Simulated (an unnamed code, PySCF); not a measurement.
# Timings for C6H5OP: r²SCAN, CCSD(T) and more

C6H5OP (SMILES C#Cc1oc(C)cp1) has 13 atoms, and is taken here as neutral and with spin multiplicity 1. A run at the CCSD(T)/def2-SVP level (141 basis functions) needed 8.4 s in the unnamed code, on 4 threads of an Intel Xeon 6975P-C (Granite Rapids).

Neighbour distances: C–P 1.75 to 1.78 Å, C–O 1.36 to 1.37 Å, C–C 1.23 to 1.49 Å, C–H 1.08 to 1.11 Å. Single points, run with the unnamed code. Each run used 4 threads of an Intel Xeon 6975P-C (Granite Rapids).

| Method | Basis | Energy (hartree) | Correlation energy (hartree) | Wall time | Notes |
| --- | --- | --- | --- | --- | --- |
| MP2 | def2-TZVPP (329 functions) | −647.06698 | −1.32567 | 6.3 s | 12 frozen orbitals |
| CCSD(T) | def2-SVP (141 functions) | −646.45306 | −1.17450 | 8.4 s | 12 frozen orbitals |

No ratio is drawn from the two times, since the runs differ in settings.

Another geometry was used too. Neighbour distances: C–P 1.73 to 1.76 Å, C–O 1.34 to 1.35 Å, C–C 1.20 to 1.49 Å, C–H 1.05 to 1.09 Å. NMR calculation with field gradients and a triplet excitation, computed with PySCF 2.14.0 (with in-house routines). Settings: pcSseg-1 (168 functions); density fitting; PBE0. Result: mean C shielding 74.1 ppm, mean H shielding 28.04 ppm, HOMO–LUMO gap 4.80 eV.

Neighbour distances: C–P 1.73 to 1.76 Å, C–O 1.34 to 1.35 Å, C–C 1.20 to 1.49 Å, C–H 1.05 to 1.09 Å. Single point, computed with the unnamed code. Settings: def2-SVP (141 functions); no search from other starts. r²SCAN-D4 took 0.92 s on 4 threads of an Intel Xeon 6975P-C (Granite Rapids). Result: energy −647.60524 hartree.

The CCSD(T)/def2-SVP run was launched with `dft run input.yaml --threads 4 --pin off --max-ram 7830MiB --events-out events.jsonl --progress --plain --runs-dir runs`.

Each time is the wall time of a single run on a host shared with other jobs, which makes it rough. The times of the unnamed code are those of a development build of December 2026. Unless noted, its times include a search for a lower state from other starts. Results belong to these settings; their convergence is not shown here.
